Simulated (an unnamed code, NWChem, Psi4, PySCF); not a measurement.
RbF at 18 levels of theory: results, times and hardware

RbF (SMILES [F][Rb]) has 2 atoms, and is taken here as neutral and with spin multiplicity 3, which need not be its ground state. A run at the full CI/STO-3G level (27 basis functions) finished in 1.4 s in the unnamed code, on 1 thread of an Arm Neoverse V1.

Neighbour distances: Rb–F 2.34 Å. Single points, run with the unnamed code. Settings: unrestricted.

Method    Basis                     Energy (hartree)  Correlation energy (hartree)  Wall time  Hardware                   Notes
SVWN5     def2-TZVP (64 functions)  −123.09150        –                             4.5 s      1 thread, Arm Neoverse V2  core potential
revPBE    def2-TZVP (64 functions)  −123.82490        –                             11 s       1 thread, Arm Neoverse V2  core potential
r²SCAN    def2-TZVP (64 functions)  −123.80723        –                             26 s       1 thread, Arm Neoverse V2  core potential
HF        def2-TZVP (64 functions)  −123.18767        –                             1.7 s      1 thread, Arm Neoverse V2  core potential
HSE06     def2-TZVP (64 functions)  −123.73426        –                             12 s       1 thread, Arm Neoverse V2  core potential
PBE0      def2-TZVP (64 functions)  −123.73952        –                             11 s       1 thread, Arm Neoverse V2  core potential
ωB97M-V   def2-TZVP (64 functions)  −123.74796        –                             2.3 min    1 thread, Arm Neoverse V2  core potential
B2PLYP    def2-TZVP (64 functions)  −123.69890        –                             19 s       1 thread, Arm Neoverse V2  1 frozen orbital; core potential
MP2       def2-TZVP (64 functions)  −123.45831        −0.27065                      4.2 s      1 thread, Arm Neoverse V2  1 frozen orbital; core potential
RPA@PBE   def2-TZVP (64 functions)  −123.63207        −0.46551                      18 s       1 thread, Arm Neoverse V2  1 frozen orbital; core potential
CCSD(T)   def2-TZVP (64 functions)  −123.48274        −0.29507                      9.6 s      1 thread, Arm Neoverse V2  1 frozen orbital; core potential
CCSDT     STO-3G (27 functions)     −3005.58152       −0.01979                      2.0 s      1 thread, Arm Neoverse V1  15 frozen orbitals
CCSDT(Q)  STO-3G (27 functions)     −3005.58151       −0.01977                      4.2 s      1 thread, Arm Neoverse V1  15 frozen orbitals
full CI   STO-3G (27 functions)     −3005.58151       –                             1.4 s      1 thread, Arm Neoverse V1  15 frozen orbitals

No ratio to SVWN5/def2-TZVP is drawn for the higher levels, because of different hardware or settings or searches for a lower state. MP2/def2-TZVP gives 92 % of the correlation energy of CCSD(T)/def2-TZVP.

The geometry is the same as above. Single points, computed with Psi4 1.11. Settings: def2-TZVP (64 functions); unrestricted; core potential. Each one ran with 1 thread of an Intel Xeon at 2.5 GHz (Skylake/Cascade Lake).

Method   Energy (hartree)  Correlation energy (hartree)  Dipole (D)  Notes
PBE      −123.72838        –                             0.93        also forces
TPSS     −123.83036        –                             1.21
HF       −123.18767        –                             2.56
B3LYP    −123.85009        –                             1.27        also forces
B2PLYP   −123.69890        –                             –           1 frozen orbital; density fitting for correlation
MP2      −123.45831        −0.27065                      –           1 frozen orbital
MP3      −123.47419        −0.28652                      –           1 frozen orbital
CCSD(T)  −123.48274        −0.29507                      –           1 frozen orbital

MP2 gives 92 % of the correlation energy of CCSD(T).

The geometry is the same as above. Single points, computed with PySCF 2.14.0. Settings: def2-TZVP (64 functions); unrestricted; core potential.

Method   Energy (hartree)  Correlation energy (hartree)  Dipole (D)  Hardware                   Notes
SVWN5    −123.09150        –                             0.94        1 thread, Arm Neoverse V2
r²SCAN   −123.80049        –                             1.36        1 thread, Arm Neoverse V2
B3LYP    −123.85010        –                             1.27        1 thread, Arm Neoverse V2
B2PLYP   −123.69890        –                             –           1 thread, Arm Neoverse V2  1 frozen orbital
MP2      −123.45831        −0.27065                      –           1 thread, Arm Neoverse V1  1 frozen orbital
CCSD(T)  −123.48274        −0.29507                      –           1 thread, Arm Neoverse V2  1 frozen orbital

MP2 gives 92 % of the correlation energy of CCSD(T).

The geometry is the same as above. Single points, run with NWChem 7.3.0. Settings: def2-TZVP (64 functions); unrestricted; core potential.

Method   Energy (hartree)  Correlation energy (hartree)  Dipole (D)  Hardware                                             Notes
PBE      −123.73601        –                             1.27        1 thread, Intel Xeon 6975P-C (Granite Rapids)
TPSS     −123.83709        –                             1.67        1 thread, Intel Xeon 6975P-C (Granite Rapids)
HF       −123.18767        –                             2.56        1 thread, Intel Xeon Platinum 8259CL (Cascade Lake)
B3LYP    −123.85010        –                             1.27        1 thread, Intel Xeon 6975P-C (Granite Rapids)
B2PLYP   −123.69890        –                             –           1 thread, Intel Xeon 6975P-C (Granite Rapids)        1 frozen orbital
MP2      −123.45831        −0.27065                      –           1 thread, Intel Xeon Platinum 8259CL (Cascade Lake)  1 frozen orbital
MP3      −123.47419        −0.28652                      –           1 thread, Intel Xeon 6975P-C (Granite Rapids)        1 frozen orbital
CCSD(T)  −123.48274        −0.29507                      –           1 thread, Intel Xeon 6975P-C (Granite Rapids)        1 frozen orbital

MP2 gives 92 % of the correlation energy of CCSD(T).

The full CI/STO-3G run was launched with:
    dft run run.yaml --threads 1 --pin off --max-ram 3480MiB --events-out events.jsonl --progress --plain --runs-dir runs

Times are wall-clock times, each measured once on a host shared with other jobs, which makes it rough. The times of the unnamed code are those of a development build of December 2026. Unless noted, its times include a search for a lower state from other starts. The results hold for the settings shown, and need not be converged.
